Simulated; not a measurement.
# C2H6CuO: results and run times by method

C2H6CuO has 10 atoms, and is taken here with a charge of +1 and with spin multiplicity 1. A run at the r²SCAN-D4/def2-SVP level (103 basis functions) took 1.9 s, on 2 threads of an Arm Neoverse V1. Every run below took under ten seconds.

Neighbour distances: Cu–C 2.07 to 2.08 Å, C–C 1.36 Å, O–H 0.96 Å, C–H 1.08 Å. No bond of normal length joins C2H4Cu and H2O, which come within 2.57 Å. Single points, run with an electronic-structure code. Each one ran with 2 threads of an Arm Neoverse V1.

| Method | Basis | Energy (hartree) | Wall time | Notes |
| --- | --- | --- | --- | --- |
| r²SCAN-D4 | def2-SVP (103 functions) | −1794.83002 | 1.9 s | no search from other starts |
| HF | STO-3G (39 functions) | −1772.13303 | 2.0 s |  |

No cost ratio is given, since the runs differ in settings.

The r²SCAN-D4/def2-SVP run was launched with `dft run input.yaml --threads 2 --pin off --max-ram 4350MiB --events-out events.jsonl --progress --plain --runs-dir runs`.

Each time is the wall time of a single run on a shared host, where other jobs can slow it. The program was a development build of December 2026, and later builds may differ in speed. Unless noted, its times include a search for a lower state from other starts. The results hold for the settings shown, and need not be converged.
